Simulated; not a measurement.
# What PBE and HSE06 cost for C6Ga

C6Ga has 7 atoms, and is taken here as neutral and with spin multiplicity 2. A run at the HSE06-D4/def2-TZVP level (234 basis functions) needed 15 s, on 4 threads of an Arm Neoverse N1, building on an earlier run.

Neighbour distances: Ga–C 2.27 Å, C–C 1.31 to 1.89 Å. Single points, run with an electronic-structure code. Settings: def2-TZVP (234 functions); unrestricted; no search from other starts. Hardware for each run: 4 threads of an Arm Neoverse N1.
- PBE-D4 (started from an earlier run): 7.5 s; energy −2152.68992 hartree
- HSE06-D4 (started from an earlier run): 15 s; energy −2152.70207 hartree
- PBE0-D4: 15 s; energy −2152.71425 hartree

No ratio to PBE-D4 is drawn for HSE06-D4 or PBE0-D4, because of different settings or a start from an earlier run.

The HSE06-D4 run was launched with `dft run in.yaml --threads 4 --pin off --events-out ev --progress --plain --max-ram 4787MiB`.

Each time is the wall time of a single run on a shared host, where other jobs can slow it. The program was a development build of December 2026, and later builds may differ in speed. Results belong to these settings; their convergence is not shown here.
